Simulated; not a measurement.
Sn2Se: results and run times by method

Sn2Se has 3 atoms, and is taken here with a charge of +1 and with spin multiplicity 4, which need not be its ground state. A run at the CCSD(T)/def2-SVP level (84 basis functions) took 5.5 s, on 4 threads of an Arm Neoverse V2, building on an earlier run.

Neighbour distances: Sn–Sn 2.92 Å, Sn–Se 2.81 Å. Single points, run with an electronic-structure code. Settings: unrestricted; no search from other starts; core potential; started from an earlier run. Hardware for each run: 4 threads of an Arm Neoverse V2.

Method      Basis                      Energy (hartree)  Correlation energy (hartree)  Wall time  Notes
BLYP-D4     def2-TZVP (148 functions)  −2829.88589       –                             2.9 s
PBE-D4      def2-TZVP (148 functions)  −2829.57256       –                             2.9 s
r²SCAN-D4   def2-TZVP (148 functions)  −2830.07280       –                             7.5 s
HF          def2-TZVP (148 functions)  −2826.36118       –                             3.1 s
PBE0-D4     def2-TZVP (148 functions)  −2829.65552       –                             4.4 s
r²SCANh-D4  def2-TZVP (148 functions)  −2830.04581       –                             13 s
ωB97X-V     def2-TZVP (148 functions)  −2829.63538       –                             14 s
PBE-QIDH    def2-TZVP (148 functions)  −2828.92259       –                             6.0 s      17 frozen orbitals
MP2         def2-TZVP (148 functions)  −2827.16571       −0.80453                      3.7 s      17 frozen orbitals
RPA@PBE     def2-TZVP (148 functions)  −2827.45483       −1.14295                      5.0 s      17 frozen orbitals
CCSD(T)     def2-SVP (84 functions)    −2826.44458       −0.39634                      5.5 s      17 frozen orbitals

No ratio to PBE-D4/def2-TZVP is drawn for the higher levels, because of different settings or a start from an earlier run.

The CCSD(T)/def2-SVP run was launched with:
    dft run in.yaml --threads 4 --pin off --events-out ev --progress --plain --max-ram 3916MiB

Each time is the wall time of a single run on a host shared with other jobs, which makes it rough. The times of the program are those of a development build of December 2026. Results belong to these settings; their convergence is not shown here.
